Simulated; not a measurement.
# How long does HSE06 take for VGa34N36?

The system is a supercell of composition VGa34N36 with a charge of −1 per cell. A run at the HSE06 level (71 atoms, 1×1×1 shifted k mesh) needed 38 s, on one NVIDIA H100 GPU and 4 threads of an AMD EPYC 7R13 (Zen 3), building on an earlier run. Every run below took under a minute.

Cell: 71 atoms, edges of 9.656, 9.656 and 10.487 Å, angles of 90°, 90° and 120°, 11.93 Å³ per atom. Single points with forces, run with an electronic-structure code. Settings: no spin polarisation. Hardware for each run: one NVIDIA H100 GPU and 4 threads of an AMD EPYC 7R13 (Zen 3).

| Method | Basis | k mesh | Gap (eV) | Largest force (eV/Å) | Wall time | Notes |
| --- | --- | --- | --- | --- | --- | --- |
| PBE | PAW (an earlier set), 420 eV | 2×2×2 shifted | 0.85 | 0.220 | 16 s | started from an earlier run; also populations and analysis of states |
| r²SCAN | PAW (an earlier set), 500 eV | 2×2×2 shifted | 1.06 | 0.380 | 8.9 s |  |
| HSE06 | PAW (an earlier set), 420 eV | 1×1×1 shifted | 2.10 | 0.936 | 38 s | started from an earlier run; also populations and analysis of states |

No ratio to PBE is drawn for r²SCAN or HSE06, since the runs differ in settings.

Each time is the wall time of a single run on a shared host, where other jobs can slow it. Other jobs may have used the GPU too. The program was a development build of December 2026, and later builds may differ in speed. Gaps lie between the cell's highest filled and lowest empty level on the k mesh. The 1×1×1 mesh is coarse, and a denser one would cost more. The results hold for the settings shown, and need not be converged.
